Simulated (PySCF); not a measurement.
# What PBE and PBE0 cost for C9H7ClFS

C9H7ClFS (SMILES C=C(F)Cc1ccc([S-])cc1Cl) has 19 atoms, and is taken here with a charge of −1 and with spin multiplicity 1. An NMR calculation at the PBE0/pcSseg-1 level (253 basis functions) took 63 s in PySCF, on 2 threads of an Intel Xeon Platinum 8488C (Sapphire Rapids). Every run below took under five minutes.

Neighbour distances include: C–Cl 1.76 Å, C–S 1.71 Å, C–F 1.35 Å, C–C 1.33 to 1.50 Å. NMR calculations, run with PySCF 2.14.0 (with in-house routines). Settings: density fitting. Each run used 2 threads of an Intel Xeon Platinum 8488C (Sapphire Rapids).
- PBE (pcSseg-2, 544 functions): 2.6 min; mean C shielding 47.9 ppm, mean H shielding 26.09 ppm, HOMO–LUMO gap 2.33 eV
- PBE0 (pcSseg-1, 253 functions; also field gradients, a triplet excitation and fields on a grid): 63 s; mean C shielding 55.5 ppm, mean H shielding 26.33 ppm, HOMO–LUMO gap 4.24 eV

No cost ratio is given, since the runs differ in settings.

Times are wall-clock times, each measured once on a shared host, where other jobs can slow it. The results hold for the settings shown, and need not be converged.
